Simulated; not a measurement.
# How long does r²SCAN take for CH3ClCuSn?

CH3ClCuSn has 7 atoms, and is taken here with a charge of +1 and with spin multiplicity 1. A run at the r²SCAN-D4/def2-SVP level (104 basis functions) needed 2.4 s, on 2 threads of an Intel Xeon Platinum 8259CL (Cascade Lake).

Neighbour distances include: Cu–Sn 2.61 Å, Sn–Cl 2.50 Å, Cu–C 2.04 Å, C–Cl 1.84 Å. Single points, run with an electronic-structure code. Each one ran with 2 threads of an Intel Xeon Platinum 8259CL (Cascade Lake).
- r²SCAN-D4 (def2-SVP, 104 functions; no search from other starts; core potential): 2.4 s; energy −2354.25279 hartree, HOMO–LUMO gap 1.57 eV
- HF (STO-3G, 62 functions): 12 s; energy −8077.13181 hartree

No cost ratio is given, since the runs differ in settings.

The r²SCAN-D4/def2-SVP run was launched with `dft run input.yaml --threads 2 --pin off --max-ram 4350MiB --events-out events.jsonl --progress --plain --runs-dir runs`.

Each time is the wall time of a single run on a shared host, where other jobs can slow it. The program was a development build of December 2026, and later builds may differ in speed. Unless noted, its times include a search for a lower state from other starts. The results hold for the settings shown, and need not be converged.
